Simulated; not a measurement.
# How long does PBE0 take for C3H2F2N2?

C3H2F2N2 (SMILES Fc1cc(F)[nH]n1) has 9 atoms, and is taken here as neutral and with spin multiplicity 3, which need not be its ground state. A run at the PBE0/def2-SVPD level (162 basis functions) finished in 6.3 s, on 2 threads of an Intel Xeon 6975P-C (Granite Rapids). Every run below took under ten seconds.

Neighbour distances include: C–F 1.33 Å, N–N 1.36 Å, C–N 1.33 to 1.36 Å, C–C 1.39 to 1.42 Å. Single point, run with an electronic-structure code. Settings: def2-SVPD (162 functions); unrestricted. PBE0 took 6.3 s on 2 threads of an Intel Xeon 6975P-C (Granite Rapids). Result: energy −423.77032 hartree.

Another geometry was used too. Neighbour distances include: C–F 1.32 to 1.33 Å, N–N 1.34 Å, C–N 1.31 to 1.35 Å, C–C 1.37 to 1.41 Å. Single point, run with an electronic-structure code. Settings: def2-SVP (108 functions); unrestricted; no search from other starts. r²SCAN-D4 took 2.6 s on 2 threads of an Intel Xeon 6975P-C (Granite Rapids). Result: energy −423.96899 hartree.

The PBE0/def2-SVPD run was launched with `dft run input.yaml --threads 2 --pin off --max-ram 5220MiB --events-out events.jsonl --progress --plain --runs-dir runs`.

Times are wall-clock times, each measured once on a shared host, where other jobs can slow it. The program was a development build of December 2026, and later builds may differ in speed. Unless noted, its times include a search for a lower state from other starts. Results belong to these settings; their convergence is not shown here.
